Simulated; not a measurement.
# Timings for CH3BSSi: PBE, CCSD(T) and more

CH3BSSi (SMILES [SiH2]=C=BS) has 7 atoms, and is taken here as neutral and with spin multiplicity 1. A run at the CCSD(T)/def2-TZVPP level (188 basis functions) took 16 s, on 2 threads of an Intel Xeon 6975P-C (Granite Rapids). Every run below took under a minute.

Neighbour distances include: B–S 1.75 Å, Si–C 1.67 Å, B–C 1.36 Å, S–H 1.35 Å. Single points, computed with an electronic-structure code. Settings: def2-TZVPP (188 functions). Each run used 2 threads of an Intel Xeon 6975P-C (Granite Rapids).
- PBE-D4: 1.2 s; energy −752.01007 hartree
- r²SCAN-D4: 2.1 s; energy −752.32368 hartree
- B3LYP-D4: 1.4 s; energy −752.47332 hartree
- PBE0-D4: 1.6 s; energy −752.07206 hartree, HOMO–LUMO gap 4.27 eV
- ωB97M-V: 4.1 s; energy −752.34154 hartree
- CCSD(T) (12 frozen orbitals): 16 s; energy −751.33615 hartree, correlation energy −0.60530 hartree

On like hardware and at like settings, r²SCAN-D4 took about 1.7 times as long as PBE-D4, ωB97M-V about 3.4 times and CCSD(T) about 13 times.

The CCSD(T) run was launched with `dft run in.yaml --threads 2 --pin off --events-out ev --progress --plain --max-ram 4352MiB`.

Each time is the wall time of a single run on a host shared with other jobs, which makes it rough. The program was a development build of December 2026, and later builds may differ in speed. Unless noted, its times include a search for a lower state from other starts. The results hold for the settings shown, and need not be converged.
